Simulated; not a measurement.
# The cost of calculations on CH8InNSi

CH8InNSi (SMILES N[CH]([SiH3])[InH2]) has 12 atoms, and is taken here as neutral and with spin multiplicity 1. A run at the CCSD(T)/def2-TZVPP level (266 basis functions) finished in 3.6 min, on 4 threads of an Arm Neoverse V2. Every run below took under five minutes.

Neighbour distances include: In–C 2.20 Å, Si–C 1.87 Å, C–N 1.46 Å, In–H 1.73 to 1.74 Å. Single points, run with an electronic-structure code. Settings: core potential. Hardware for each run: 4 threads of an Arm Neoverse V2.

| Method | Basis | Energy (hartree) | Correlation energy (hartree) | HOMO–LUMO gap (eV) | Dipole (D) | Wall time | Notes |
| --- | --- | --- | --- | --- | --- | --- | --- |
| BLYP-D4 | def2-TZVPP (266 functions) | −577.21038 | – | 2.30 | – | 2.6 s |  |
| revPBE-D4 | def2-TZVPP (266 functions) | −577.27681 | – | 2.44 | – | 2.1 s |  |
| B97M-V | def2-TZVPP (266 functions) | −577.21311 | – | 2.65 | – | 9.0 s |  |
| r²SCAN-D4 | def2-TZVPP (266 functions) | −577.27786 | – | 2.82 | 1.04 | 4.9 s | also forces |
| BHLYP-D4 | def2-TZVPP (266 functions) | −577.16040 | – | 5.92 | – | 3.1 s |  |
| HSE06-D4 | def2-TZVPP (266 functions) | −577.04366 | – | 3.47 | – | 3.8 s |  |
| PBE0-D4 | def2-TZVPP (266 functions) | −577.05816 | – | 4.22 | – | 3.0 s |  |
| PBE-QIDH | def2-TZVPP (266 functions) | −576.74731 | – | – | – | 6.5 s | 11 frozen orbitals |
| MP2 | def2-QZVPP (506 functions) | −576.16601 | −1.04350 | – | – | 23 s | 11 frozen orbitals |
| RPA@PBE | def2-TZVPP (266 functions) | −576.39133 | −1.34652 | – | – | 6.0 s | 11 frozen orbitals |
| CCSD(T) | def2-TZVPP (266 functions) | −575.99856 | −0.89137 | – | – | 3.6 min | 11 frozen orbitals |

At the same numerical settings on the same kind of machine, PBE-QIDH/def2-TZVPP took about 2.5 times as long as BLYP-D4/def2-TZVPP, RPA@PBE/def2-TZVPP about 2.3 times and CCSD(T)/def2-TZVPP about 83 times. No ratio to BLYP-D4/def2-TZVPP is drawn for r²SCAN-D4/def2-TZVPP or MP2/def2-QZVPP, since the runs differ in settings.

The CCSD(T)/def2-TZVPP run was launched with `dft run in.yaml --threads 4 --pin off --events-out ev --progress --plain --max-ram 10444MiB`.

Times are wall-clock times, each measured once on a shared host, where other jobs can slow it. The times of the program are those of a development build of December 2026. Unless noted, its times include a search for a lower state from other starts. The results hold for the settings shown, and need not be converged.
